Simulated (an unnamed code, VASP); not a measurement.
# The cost of calculations on Ga4As3P

The system is a crystal of composition Ga4As3P. A run at the HSE06 level (8 atoms, 4×4×4 k mesh) finished in 6.5 min in the unnamed code, on 4 threads of an Arm Neoverse V1.

Cell: 8 atoms, space group Cm, edges of 7.629, 7.629 and 6.847 Å, angles of 116.7°, 116.7° and 30.1°, 22.10 Å³ per atom. Single points with forces, stress and bands on a path, computed with the unnamed code. Settings: no spin polarisation. Hardware for each run: 4 threads of an Arm Neoverse V1.
- PBE (plane waves to 420 eV with PAW; 6×6×4 mesh; also fields on a grid): 30 s; gap 0.74 eV, pressure 2.7 GPa, largest force 0.054 eV/Å
- r²SCAN (plane waves to 500 eV with PAW; 6×6×4 mesh; also fields on a grid): 37 s; gap 1.18 eV, pressure 0.0 GPa, largest force 0.002 eV/Å
- HSE06 (plane waves to 420 eV with PAW; 4×4×4 mesh): 6.5 min; gap 1.55 eV, pressure 0.7 GPa, largest force 0.011 eV/Å
- PBE0 (plane waves to 420 eV with PAW; 4×4×4 mesh): 6.4 min; gap 2.17 eV, pressure 0.5 GPa, largest force 0.009 eV/Å

No ratio to PBE is drawn for r²SCAN, HSE06 or PBE0, since the runs differ in settings.

Starting cell: 8 atoms, space group Cm, edges of 3.962, 6.862 and 6.862 Å, angles of 99.6°, 90° and 106.8°, 21.98 Å³ per atom. Relaxations of cell and atoms, computed with VASP 6.6.1. Settings: a 6×6×4 k mesh; no spin polarisation.
- PBE (plane waves to 500 eV with PAW (As, Ga_d, P)): relaxed volume 23.01 Å³/atom, gap 0.44 eV
- r²SCAN (plane waves to 550 eV with PAW (As, Ga_d, P)): relaxed volume 22.09 Å³/atom, gap 1.23 eV

The HSE06 run was launched with `dft run input.yaml --threads 4 --pin off --max-ram 6451MiB --backend cpu --events-out ev --progress --plain --runs-dir out`.

Each time is the wall time of a single run on a host shared with other jobs, which makes it rough. The unnamed code was a development build of December 2026, and later builds may differ in speed. Gaps are read on the k mesh, which can miss the band edges. Results belong to these settings; their convergence is not shown here.
